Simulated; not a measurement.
# KPt3 at 9 levels of theory: results, times and hardware

KPt3 has 4 atoms, and is taken here as neutral and with spin multiplicity 4, which need not be its ground state. A run at the CCSD(T)/def2-SVP level (120 basis functions) took 5.9 min, on 4 threads of an Arm Neoverse V2, building on an earlier run. Every run below took under ten minutes.

Neighbour distances: Pt–Pt 2.49 to 2.63 Å, K–Pt 3.15 to 3.27 Å. Single points, run with an electronic-structure code. Settings: unrestricted; no search from other starts; core potential; started from an earlier run. Each one ran with 4 threads of an Arm Neoverse V2.

| Method | Basis | Energy (hartree) | Correlation energy (hartree) | Wall time | Notes |
| --- | --- | --- | --- | --- | --- |
| PBE-D4 | def2-TZVP (153 functions) | −957.94546 | – | 18 s |  |
| revPBE-D4 | def2-TZVP (153 functions) | −958.18627 | – | 16 s |  |
| r²SCAN-D4 | def2-TZVP (153 functions) | −958.13462 | – | 39 s |  |
| HSE06-D4 | def2-TZVP (153 functions) | −957.79118 | – | 9.0 s |  |
| PBE0-D4 | def2-TZVP (153 functions) | −957.79903 | – | 12 s |  |
| ωB97M-V | def2-TZVP (153 functions) | −957.65877 | – | 52 s |  |
| MP2 | def2-TZVP (153 functions) | −955.91944 | −1.50098 | 12 s | 5 frozen orbitals |
| RPA@PBE | def2-TZVP (153 functions) | −956.31382 | −2.04303 | 19 s | 5 frozen orbitals |
| CCSD(T) | def2-SVP (120 functions) | −955.43304 | −1.11692 | 5.9 min | 5 frozen orbitals |

No ratio to PBE-D4/def2-TZVP is drawn for the higher levels, because of different settings or a start from an earlier run. ⟨S²⟩ of the unrestricted determinant reaches 3.97, against 3.75 for a pure spin state. The T1 diagnostic reaches 0.060, so coupled cluster is less dependable here than usual.

The CCSD(T)/def2-SVP run was launched with `dft run in.yaml --threads 4 --pin off --events-out ev --progress --plain --max-ram 3916MiB`.

Times are wall-clock times, each measured once on a shared host, where other jobs can slow it. The program was a development build of December 2026, and later builds may differ in speed. Results belong to these settings; their convergence is not shown here.
